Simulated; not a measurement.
# Timings for K2PtTe2: PBE, HSE06 and more

The system is a crystal of composition K2PtTe2. A run at the HSE06 level (5 atoms, 4×4×4 k mesh) finished in 3.5 min, on 4 threads of an Intel Xeon Platinum 8259CL (Cascade Lake).

Cell: 5 atoms, space group Immm, edges of 6.808 Å, angles of 145.9°, 108.6° and 81.5°, 32.69 Å³ per atom. Single points with forces, stress and bands on a path, computed with an electronic-structure code. Settings: no spin polarisation. Each one ran with 4 threads of an Intel Xeon Platinum 8259CL (Cascade Lake).

| Method | Basis | k mesh | Gap (eV) | Pressure (GPa) | Largest force (eV/Å) | Wall time | Notes |
| --- | --- | --- | --- | --- | --- | --- | --- |
| PBE | PAW, 420 eV | 8×8×8 | 0.76 | 0.9 | 0.115 | 14 s | also fields on a grid |
| r²SCAN | PAW, 500 eV | 8×8×8 | 1.02 | 0.0 | 0.001 | 21 s |  |
| HSE06 | PAW, 420 eV | 4×4×4 | 1.55 | −0.1 | 0.156 | 3.5 min | also fields on a grid |
| PBE0 | PAW, 420 eV | 4×4×4 | 2.17 | −0.1 | 0.145 | 3.9 min |  |

No ratio to PBE is drawn for r²SCAN, HSE06 or PBE0, since the runs differ in settings.

Starting cell: 5 atoms, space group Immm, edges of 6.886 Å, angles of 146°, 109.3° and 80.9°, 33.67 Å³ per atom. Relaxations of cell and atoms, run with an electronic-structure code. Settings: a 6×6×6 k mesh; no spin polarisation. Hardware for each run: 4 threads of an Intel Xeon Platinum 8259CL (Cascade Lake).

| Method | Basis | Relaxed volume (Å³/atom) | Gap (eV) | Wall time |
| --- | --- | --- | --- | --- |
| LDA | PAW, 420 eV | 30.08 | 0.89 | 22 s |
| r²SCAN | PAW, 500 eV | 32.69 | 1.19 | 53 s |

No cost ratio is given, since the runs differ in settings.

The HSE06 run was launched with `dft run input.yaml --threads 4 --pin off --max-ram 5529MiB --backend cpu --events-out ev --progress --plain --runs-dir out`.

Each time is the wall time of a single run on a host shared with other jobs, which makes it rough. The program was a development build of December 2026, and later builds may differ in speed. Gaps are read on the k mesh, which can miss the band edges. Results belong to these settings; their convergence is not shown here.
